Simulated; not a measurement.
# How long does r²SCAN take for Lu2Zn?

The system is a crystal of composition Lu2Zn. A run at the r²SCAN level (6 atoms, 8×8×8 k mesh) finished in 1.9 min, on 1 thread of an AMD EPYC 9R45 (Zen 5). Every run below took under five minutes.

Cell: 6 atoms, space group I4/mcm, edges of 5.809 Å, angles of 106.1°, 106.1° and 116.5°, 24.86 Å³ per atom. Single points with forces, stress, bands on a path, DOS, Bader charges, populations and fields on a grid, computed with an electronic-structure code. Settings: an 8×8×8 k mesh; no spin polarisation. Each one ran with 1 thread of an AMD EPYC 9R45 (Zen 5).

| Method | Basis | Gap (eV) | Pressure (GPa) | Largest force (eV/Å) | Wall time |
| --- | --- | --- | --- | --- | --- |
| PBE | PAW, 420 eV | none | 0.0 | 0.000 | 96 s |
| r²SCAN | PAW, 500 eV | none | −1.1 | 0.019 | 1.9 min |

No cost ratio is given, since the runs differ in settings.

The r²SCAN run was launched with `dft run input.yaml --threads 1 --pin off --max-ram 2560MiB --backend cpu --events-out ev --progress --plain --runs-dir out`.

Times are wall-clock times, each measured once on a host shared with other jobs, which makes it rough. The program was a development build of December 2026, and later builds may differ in speed. Results belong to these settings; their convergence is not shown here.
